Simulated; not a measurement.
What PBEsol and HSE06 cost for K3Cu3P2

The system is a crystal of composition K3Cu3P2. A run at the HSE06 level (8 atoms, 4×4×4 k mesh) finished in 7.0 min, on 2 threads of an Intel Xeon Platinum 8488C (Sapphire Rapids). Every run below took under ten minutes.

Cell: 8 atoms, space group R-3m, edges of 7.353 Å, angles of 44.8°, 22.44 Å³ per atom. Single points with forces, stress, DOS, Bader charges, populations and fields on a grid, run with an electronic-structure code. Settings: plane waves to 420 eV with PAW (an earlier set); no spin polarisation. Each run used 2 threads of an Intel Xeon Platinum 8488C (Sapphire Rapids).

Method  k mesh  Gap (eV)  Pressure (GPa)  Largest force (eV/Å)  Wall time  Notes
PBEsol  6×6×6   1.19      0.0             0.002                 50 s       also bands on a path
HSE06   4×4×4   2.08      2.4             0.290                 7.0 min    also bands on a path
PBE0    4×4×4   2.75      2.3             0.272                 2.4 min

No ratio to PBEsol is drawn for HSE06 or PBE0, since the runs differ in settings.

The HSE06 run was launched with:
    dft run input.yaml --threads 2 --pin off --max-ram 5632MiB --backend cpu --events-out ev --progress --plain --runs-dir out

Each time is the wall time of a single run on a host shared with other jobs, which makes it rough. The program was a development build of December 2026, and later builds may differ in speed. Gaps are read on the k mesh, which can miss the band edges. Results belong to these settings; their convergence is not shown here.
